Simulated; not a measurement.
# Timings for Ga3H5: PBE, CCSD(T) and more

Ga3H5 has 8 atoms, and is taken here as neutral and with spin multiplicity 1. A run at the CCSD(T)/def2-TZVP level (174 basis functions) finished in 43 s, on 4 threads of an Arm Neoverse V2, building on an earlier run. Every run below took under a minute.

Neighbour distances: Ga–Ga 2.82 Å, Ga–H 1.56 to 1.81 Å. Single points, run with an electronic-structure code. Settings: def2-TZVP (174 functions); no search from other starts; started from an earlier run. Each one ran with 4 threads of an Arm Neoverse V2.

| Method | Energy (hartree) | Correlation energy (hartree) | HOMO–LUMO gap (eV) | Dipole (D) | Wall time | Notes |
| --- | --- | --- | --- | --- | --- | --- |
| PBE-D4 | −5776.66402 | – | 3.10 | 1.34 | 2.0 s | also forces |
| r²SCAN-D4 | −5777.50101 | – | 3.48 | – | 3.8 s |  |
| HSE06-D4 | −5776.77488 | – | 3.89 | – | 3.2 s |  |
| LC-ωPBE | −5776.76675 | – | 8.83 | – | 2.5 s |  |
| PBE0-D4 | −5776.77761 | – | 4.63 | – | 3.4 s |  |
| CCSD(T) | −5773.34148 | −0.74077 | – | – | 43 s | 27 frozen orbitals |

No ratio to PBE-D4 is drawn for the higher levels, since the runs differ in settings.

The CCSD(T) run was launched with `dft run in.yaml --threads 4 --pin off --events-out ev --progress --plain --max-ram 3916MiB`.

Each time is the wall time of a single run on a shared host, where other jobs can slow it. The program was a development build of December 2026, and later builds may differ in speed. Results belong to these settings; their convergence is not shown here.
